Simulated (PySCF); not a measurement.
# How long does CAM-B3LYP take for C5H7FO2?

C5H7FO2 (SMILES COC=C(F)C(C)=O) has 15 atoms, and is taken here as neutral and with spin multiplicity 1. An NMR calculation at the CAM-B3LYP/pcSseg-1 level (171 basis functions) needed 41 s in PySCF, on 1 thread of an Intel Xeon Platinum 8175M (Skylake).

Neighbour distances: C–F 1.36 Å, C–O 1.21 to 1.41 Å, C–C 1.34 to 1.50 Å, C–H 1.09 Å. NMR calculations, computed with PySCF 2.14.0 (with in-house routines). Settings: pcSseg-1 (171 functions); density fitting. Hardware for each run: 1 thread of an Intel Xeon Platinum 8175M (Skylake).

| Method | Mean C shielding (ppm) | Mean H shielding (ppm) | HOMO–LUMO gap (eV) | Wall time | Notes |
| --- | --- | --- | --- | --- | --- |
| KT3 | 75.7 | 28.16 | 3.54 | 52 s |  |
| CAM-B3LYP | 63.7 | 27.89 | 7.93 | 41 s | continuum solvent, tetrahydrofuran |

No ratio is drawn from the two times, since the runs differ in settings.

Times are wall-clock times, each measured once on a host shared with other jobs, which makes it rough. The results hold for the settings shown, and need not be converged.
